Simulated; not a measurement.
What PBE and r²SCAN cost for LiMnTe2

The system is a crystal of composition LiMnTe2. A relaxation of cell and atoms at the r²SCAN level (4 atoms, 7×7×4 k mesh) finished in 91 s, on 2 threads of an AMD EPYC 9R45 (Zen 5). Every run below took under ten minutes.

Starting cell: 4 atoms, space group P3m1, edges of 4.241, 4.241 and 7.213 Å, angles of 90°, 90° and 120°, 28.09 Å³ per atom. Relaxations of cell and atoms, computed with an electronic-structure code. Settings: spin-polarised.

Method  Basis        k mesh   Relaxed volume (Å³/atom)  Gap (eV)  Net moment (μB)  Wall time  Hardware                          Notes
PBE     PAW, 420 eV  12×12×8  28.07                     none      4.03             9.2 min    1 thread, Arm Neoverse V1         also populations
r²SCAN  PAW, 500 eV  7×7×4    28.04                     none      4.31             91 s       2 threads, AMD EPYC 9R45 (Zen 5)  also fields on a grid

No ratio is drawn from the two times, since the runs differ in hardware and settings.

The r²SCAN run was launched with:
    dft run input.yaml --threads 2 --pin off --max-ram 5632MiB --backend cpu --events-out ev --progress --plain --runs-dir out

Times are wall-clock times, each measured once on a shared host, where other jobs can slow it. The times of the program are those of a development build of December 2026. With spin, its times can include a search for a lower state. Some runs may not have reached the lowest state. The results hold for the settings shown, and need not be converged.
